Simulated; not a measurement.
How long does r²SCAN take for BSnSiH6Cl?

BSnSiH6Cl has 10 atoms, and is taken here as neutral and with spin multiplicity 1. A run at the r²SCAN-D4/def2-SVP level (106 basis functions) took 2.3 s, on 2 threads of an AMD EPYC 7R43 (Zen 3). Every run below took under ten seconds.

Neighbour distances include: Sn–Cl 2.65 Å, Sn–Si 2.60 Å, B–Sn 2.56 Å, B–Cl 1.74 Å. Single points, computed with an electronic-structure code. Hardware for each run: 2 threads of an AMD EPYC 7R43 (Zen 3).

Method     Basis                     Energy (hartree)  HOMO–LUMO gap (eV)  Wall time  Notes
r²SCAN-D4  def2-SVP (106 functions)  −992.18173        2.94                2.3 s      no search from other starts; core potential
HF         STO-3G (56 functions)     −6731.33809       –                   0.65 s

No ratio is drawn from the two times, since the runs differ in settings.

The r²SCAN-D4/def2-SVP run was launched with:
    dft run input.yaml --threads 2 --pin off --max-ram 4350MiB --events-out events.jsonl --progress --plain --runs-dir runs

Times are wall-clock times, each measured once on a host shared with other jobs, which makes it rough. The program was a development build of December 2026, and later builds may differ in speed. Unless noted, its times include a search for a lower state from other starts. The results hold for the settings shown, and need not be converged.
